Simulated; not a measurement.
What PBEsol and r²SCAN cost for Rb2GeF6

The system is a crystal of composition Rb2GeF6. A relaxation of cell and atoms at the r²SCAN+rVV10 level (9 atoms, 8×8×8 k mesh) needed 2.6 min, on 4 threads of an Arm Neoverse V1.

Starting cell: 9 atoms, space group I4/mmm, edges of 11.086 Å, angles of 159.3°, 159.3° and 29.5°, 18.93 Å³ per atom. Relaxation of cell and atoms, computed with an electronic-structure code. Settings: plane waves to 500 eV with PAW; an 8×8×8 k mesh; no spin polarisation. r²SCAN+rVV10 took 2.6 min on 4 threads of an Arm Neoverse V1. Result: relaxed volume 17.19 Å³/atom, no gap.

Starting cell: 9 atoms, space group I4/mmm, edges of 8.593 Å, angles of 152°, 152° and 40°, 15.47 Å³ per atom. Relaxation of cell and atoms, computed with an electronic-structure code. Settings: plane waves to 420 eV with PAW; an 8×8×8 k mesh; no spin polarisation. PBEsol took 3.1 min on 4 threads of an Arm Neoverse V1. Result: relaxed volume 18.93 Å³/atom, no gap.

The r²SCAN+rVV10 run was launched with:
    dft run input.yaml --threads 4 --pin off --max-ram 4608MiB --backend cpu --events-out ev --progress --plain --runs-dir out

Times are wall-clock times, each measured once on a host shared with other jobs, which makes it rough. The program was a development build of December 2026, and later builds may differ in speed. The results hold for the settings shown, and need not be converged.
